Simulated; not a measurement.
# How long does HSE06 take for NaSi23O47?

The system is a supercell of composition NaSi23O47 with a charge of −1 per cell. A run at the HSE06 level (71 atoms, 1×1×1 k mesh) needed 13 s, on one NVIDIA H100 GPU and 4 threads of an AMD EPYC 7R13 (Zen 3), building on an earlier run. Every run below took under a minute.

Cell: 71 atoms, edges of 10.042, 10.042 and 11.019 Å, angles of 90°, 90° and 120°, 13.55 Å³ per atom. Single points with forces, computed with an electronic-structure code. Settings: a 1×1×1 k mesh; no spin polarisation. Each one ran with one NVIDIA H100 GPU and 4 threads of an AMD EPYC 7R13 (Zen 3).
- PBE (plane waves to 420 eV with PAW (an earlier set); started from an earlier run): 4.9 s; gap 3.11 eV, largest force 0.021 eV/Å
- r²SCAN (plane waves to 500 eV with PAW (an earlier set)): 4.3 s; gap 3.70 eV, largest force 0.572 eV/Å
- HSE06 (plane waves to 420 eV with PAW (an earlier set); started from an earlier run; also populations and analysis of states): 13 s; gap 4.80 eV, largest force 0.751 eV/Å

No ratio to PBE is drawn for r²SCAN or HSE06, since the runs differ in settings. The gap is 1.69 eV wider with HSE06 than with PBE.

Each time is the wall time of a single run on a host shared with other jobs, which makes it rough. Other jobs may have used the GPU too. The program was a development build of December 2026, and later builds may differ in speed. Gaps lie between the cell's highest filled and lowest empty level on the k mesh. The 1×1×1 mesh is coarse, and a denser one would cost more. The results hold for the settings shown, and need not be converged.
